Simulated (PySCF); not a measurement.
# Timings for PS4: PBE, B3LYP and more

PS4 (SMILES S=P([S-])([S-])[S-]) has 5 atoms, and is taken here with a charge of −3 and with spin multiplicity 1. An NMR calculation at the B3LYP/pcSseg-2 level (215 basis functions) took 18 s in PySCF, on 1 thread of an Arm Neoverse V1.

Neighbour distances: P–S 2.10 Å. NMR calculations, computed with PySCF 2.14.0 (with in-house routines). Settings: pcSseg-2 (215 functions); density fitting. Hardware for each run: 1 thread of an Arm Neoverse V1.

| Method | HOMO–LUMO gap (eV) | Wall time |
| --- | --- | --- |
| LDA | 2.80 | 17 s |
| PBE | 2.89 | 22 s |
| B3LYP | 4.36 | 18 s |
| PBE0 | 4.82 | 17 s |
| mPW1PW91 | 4.83 | 18 s |

With matching settings and hardware, PBE0 took about 0.79 times as long as PBE. A ratio under one can come from fewer iterations or a quieter host.

Times are wall-clock times, each measured once on a shared host, where other jobs can slow it. The results hold for the settings shown, and need not be converged.
